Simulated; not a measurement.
# CH2AlLiTe: results and run times by method

CH2AlLiTe has 6 atoms, and is taken here as neutral and with spin multiplicity 1. A run at the CCSD(T)/def2-TZVPP level (170 basis functions) needed 95 s, on 2 threads of an Arm Neoverse N1. Every run below took under five minutes.

Neighbour distances include: Al–Te 2.77 Å, C–Te 1.98 Å, Al–C 1.97 Å, Li–Al 2.84 Å. Single points, computed with an electronic-structure code. Settings: def2-TZVPP (170 functions); core potential. Each one ran with 2 threads of an Arm Neoverse N1.
- PBE-D4: 9.5 s; energy −557.00471 hartree
- r²SCAN-D4: 19 s; energy −557.25844 hartree
- B3LYP-D4: 13 s; energy −557.34290 hartree
- PBE0-D4: 8.5 s; energy −557.03992 hartree, HOMO–LUMO gap 0.67 eV
- ωB97M-V: 17 s; energy −557.13890 hartree
- CCSD(T) (10 frozen orbitals): 95 s; energy −556.09397 hartree, correlation energy −0.76923 hartree

At the same numerical settings on the same kind of machine, r²SCAN-D4 took about 1.9 times as long as PBE-D4, ωB97M-V about 1.8 times and CCSD(T) about 9.9 times.

The CCSD(T) run was launched with `dft run in.yaml --threads 2 --pin off --events-out ev --progress --plain --max-ram 4352MiB`.

Each time is the wall time of a single run on a host shared with other jobs, which makes it rough. The program was a development build of December 2026, and later builds may differ in speed. Unless noted, its times include a search for a lower state from other starts. The results hold for the settings shown, and need not be converged.
